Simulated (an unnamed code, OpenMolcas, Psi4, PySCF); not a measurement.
# Timings for GaH2O2: PBE, CCSD(T) and more

GaH2O2 (SMILES [OH][Ga][OH]) has 5 atoms, and is taken here as neutral and with spin multiplicity 2. A run at the CCSD(T)/def2-SVPD level (100 basis functions) finished in 65 s in the unnamed code, on 1 thread of an Intel Xeon 6975P-C (Granite Rapids).

Neighbour distances: Ga–O 1.79 to 1.80 Å, O–H 0.96 Å. Single points, run with the unnamed code. Settings: def2-SVPD (100 functions); unrestricted. Hardware for each run: 1 thread of an Intel Xeon 6975P-C (Granite Rapids).

| Method | Energy (hartree) | Correlation energy (hartree) | Wall time | Notes |
| --- | --- | --- | --- | --- |
| PBE | −2075.73588 | – | 5.1 s |  |
| revPBE | −2075.99651 | – | 5.1 s |  |
| r²SCAN | −2076.10065 | – | 11 s |  |
| HF | −2073.81872 | – | 3.0 s |  |
| B3LYP | −2076.23169 | – | 7.5 s |  |
| HSE06 | −2075.76110 | – | 8.1 s |  |
| PBE0 | −2075.76779 | – | 7.2 s |  |
| B2PLYP | −2075.69432 | – | 8.7 s | 11 frozen orbitals |
| MP2 | −2074.42105 | −0.60233 | 3.3 s | 11 frozen orbitals |
| RPA@PBE | −2074.64950 | −0.88359 | 8.4 s | 11 frozen orbitals |
| CCSD(T) | −2074.43518 | −0.61647 | 65 s | 11 frozen orbitals |

No ratio to PBE is drawn for the higher levels, because of different settings or searches for a lower state. MP2 gives 98 % of the correlation energy of CCSD(T).

The geometry is the same as above. Single points, computed with Psi4 1.11. Settings: def2-SVPD (100 functions); unrestricted.

| Method | Energy (hartree) | Correlation energy (hartree) | Dipole (D) | Notes |
| --- | --- | --- | --- | --- |
| PBE | −2075.73588 | – | 1.76 | also forces |
| r²SCAN | −2076.10058 | – | 1.83 | also forces |
| HF | −2073.81872 | – | 2.16 |  |
| PBE0 | −2075.76779 | – | 1.89 | also forces |
| B2PLYP | −2075.69433 | – | – | 11 frozen orbitals; density fitting for correlation |
| MP2 | −2074.42105 | −0.60233 | – | 11 frozen orbitals |
| MP3 | −2074.39746 | −0.57874 | – | 11 frozen orbitals |
| CCSD | −2074.41601 | −0.59730 | – | 11 frozen orbitals |

MP2 gives 101 % of the correlation energy of CCSD.

The geometry is the same as above. Single points, computed with OpenMolcas 26.06. Settings: def2-SVPD (100 functions); unrestricted. Hardware for each run: 1 thread of an AMD EPYC 9R45 (Zen 5).

| Method | Energy (hartree) | Dipole (D) | Notes |
| --- | --- | --- | --- |
| PBE | −2075.73588 | 1.76 | also forces |
| r²SCAN | −2076.10057 | 1.83 |  |
| HF | −2073.81872 | 2.16 | also forces |
| B3LYP | −2076.23169 | 1.92 | also forces |

At the same numerical settings on the same kind of machine, B3LYP took about as long as PBE. No ratio to PBE is drawn for r²SCAN, since the runs differ in settings.

The geometry is the same as above. Single points, computed with PySCF 2.14.0. Settings: unrestricted. Each one ran with 1 thread of an Arm Neoverse V2.

| Method | Basis | Energy (hartree) | Correlation energy (hartree) | Dipole (D) | Notes |
| --- | --- | --- | --- | --- | --- |
| HF | def2-SVP (70 functions) | −2073.79766 | – | 2.12 | also forces |
| PBE0 | def2-SVP (70 functions) | −2075.74390 | – | 1.78 | also forces |
| MP2 | pcseg-1 (65 functions) | −2074.31468 | −0.44760 | – | 11 frozen orbitals; also forces |
| CCSD(T) | 6-311G** (92 functions) | −2074.80389 | −0.63583 | – | 11 frozen orbitals |

The CCSD(T)/def2-SVPD run was launched with `dft run run.yaml --threads 1 --pin off --max-ram 3480MiB --events-out events.jsonl --progress --plain --runs-dir runs`.

Each time is the wall time of a single run on a shared host, where other jobs can slow it. The unnamed code was a development build of December 2026, and later builds may differ in speed. Unless noted, its times include a search for a lower state from other starts. The results hold for the settings shown, and need not be converged.
